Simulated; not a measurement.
# How long does CCSD(T) take for CH2O2Se?

CH2O2Se (SMILES O=C=O.[SeH2]) has 6 atoms, and is taken here as neutral and with spin multiplicity 1. A run at the CCSD(T)/def2-TZVPPD level (208 basis functions) took 33 s, on 4 threads of an Intel Xeon 6975P-C (Granite Rapids). Every run below took under a minute.

Neighbour distances: C–O 1.16 Å, Se–H 1.47 Å. No bond of normal length joins CO2 and H2Se, which come within 3.55 Å. Single points, run with an electronic-structure code. Hardware for each run: 4 threads of an Intel Xeon 6975P-C (Granite Rapids).

| Method | Basis | Energy (hartree) | Correlation energy (hartree) | HOMO–LUMO gap (eV) | Wall time | Notes |
| --- | --- | --- | --- | --- | --- | --- |
| PBE-D4 | def2-TZVPPD (208 functions) | −2590.86906 | – | – | 0.85 s |  |
| revPBE-D4 | def2-TZVPPD (208 functions) | −2591.18650 | – | – | 1.2 s |  |
| B97M-V | def2-TZVPPD (208 functions) | −2590.94266 | – | – | 3.6 s |  |
| r²SCAN-D4 | def2-TZVPPD (208 functions) | −2591.31990 | – | – | 1.3 s |  |
| HF | STO-3G (35 functions) | −2559.75639 | – | – | 0.15 s |  |
| B3LYP-D4 | def2-TZVPPD (208 functions) | −2591.46747 | – | – | 1.4 s |  |
| PBE0-D4 | def2-TZVPPD (208 functions) | −2590.93526 | – | 6.91 | 1.3 s |  |
| ωB97M-V | def2-TZVPPD (208 functions) | −2591.23311 | – | – | 3.0 s |  |
| B2PLYP | def2-TZVPPD (208 functions) | −2590.92326 | – | – | 2.8 s | 12 frozen orbitals |
| MP2 | def2-QZVPPD (359 functions) | −2590.01538 | −1.23819 | – | 9.5 s | 12 frozen orbitals |
| CCSD(T) | def2-TZVPPD (208 functions) | −2589.65722 | −0.93487 | – | 33 s | 12 frozen orbitals |

At the same numerical settings on the same kind of machine, ωB97M-V/def2-TZVPPD took about 2.4 times as long as revPBE-D4/def2-TZVPPD, B2PLYP/def2-TZVPPD about 2.2 times and CCSD(T)/def2-TZVPPD about 26 times. No ratio to revPBE-D4/def2-TZVPPD is drawn for MP2/def2-QZVPPD, since the runs differ in settings.

The CCSD(T)/def2-TZVPPD run was launched with `dft run in.yaml --threads 4 --pin off --events-out ev --progress --plain --max-ram 9574MiB`.

Times are wall-clock times, each measured once on a shared host, where other jobs can slow it. The times of the program are those of a development build of December 2026. Unless noted, its times include a search for a lower state from other starts. Results belong to these settings; their convergence is not shown here.
